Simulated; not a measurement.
# InTe3: results and run times by method

InTe3 has 4 atoms, and is taken here with a charge of +1 and with spin multiplicity 3, which need not be its ground state. A run at the PBE0-D4/def2-TZVP level (200 basis functions) finished in 35 s, on 4 threads of an Arm Neoverse V1. Every run below took under a minute.

Neighbour distances: Te–Te 2.73 Å, In–Te 3.09 Å. Single points, computed with an electronic-structure code. Settings: def2-TZVP (200 functions); unrestricted; no search from other starts; core potential. Each run used 4 threads of an Arm Neoverse V1.
- PBE-D4 (started from an earlier run): 11 s; energy −994.07758 hartree
- r²SCAN-D4 (started from an earlier run): 30 s; energy −994.45828 hartree
- PBE0-D4: 35 s; energy −994.11141 hartree

No ratio to PBE-D4 is drawn for r²SCAN-D4 or PBE0-D4, because of different settings or a start from an earlier run.

The PBE0-D4 run was launched with `dft run in.yaml --threads 4 --pin off --events-out ev --progress --plain --max-ram 4787MiB`.

Each time is the wall time of a single run on a host shared with other jobs, which makes it rough. The times of the program are those of a development build of December 2026. The results hold for the settings shown, and need not be converged.
